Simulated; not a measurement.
# The cost of calculations on Ge3S3

Ge3S3 has 6 atoms, and is taken here with a charge of +1 and with spin multiplicity 2. A run at the PBE0-D4/def2-TZVP level (255 basis functions) took 22 s, on 4 threads of an Arm Neoverse V1. Every run below took under a minute.

Neighbour distances: Ge–S 2.19 to 2.51 Å. Single points, computed with an electronic-structure code. Settings: def2-TZVP (255 functions); unrestricted; no search from other starts. Hardware for each run: 4 threads of an Arm Neoverse V1.

| Method | Energy (hartree) | Wall time | Notes |
| --- | --- | --- | --- |
| PBE-D4 | −7424.10011 | 9.0 s | started from an earlier run |
| r²SCAN-D4 | −7425.40512 | 22 s | started from an earlier run |
| PBE0-D4 | −7424.32408 | 22 s |  |

No ratio to PBE-D4 is drawn for r²SCAN-D4 or PBE0-D4, because of different settings or a start from an earlier run.

The PBE0-D4 run was launched with `dft run in.yaml --threads 4 --pin off --events-out ev --progress --plain --max-ram 4787MiB`.

Each time is the wall time of a single run on a host shared with other jobs, which makes it rough. The program was a development build of December 2026, and later builds may differ in speed. The results hold for the settings shown, and need not be converged.
